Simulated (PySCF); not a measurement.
# How long does ωB97X take for C3H6NO?

C3H6NO (SMILES C=C([O-])NC) has 11 atoms, and is taken here with a charge of −1 and with spin multiplicity 1. A run at the ωB97X-D3(BJ)/ma-def2-TZVP level (211 basis functions) needed 8.8 s in PySCF, on 1 thread of an Arm Neoverse V1.

Neighbour distances include: C–O 1.26 Å, C–N 1.43 to 1.45 Å, C–C 1.40 Å, N–H 1.01 Å. Single points, run with PySCF 2.14.0 (with in-house routines). Settings: density fitting. Each one ran with 1 thread of an Arm Neoverse V1.

| Method | Basis | Energy (hartree) | HOMO–LUMO gap (eV) | Wall time |
| --- | --- | --- | --- | --- |
| M06-2X | def2-SVPD (151 functions) | −247.62406 | 5.42 | 8.8 s |
| ωB97X-D3(BJ) | ma-def2-TZVP (211 functions) | −248.09668 | 6.09 | 8.8 s |

No ratio is drawn from the two times, since the runs differ in settings.

Each time is the wall time of a single run on a host shared with other jobs, which makes it rough. The results hold for the settings shown, and need not be converged.
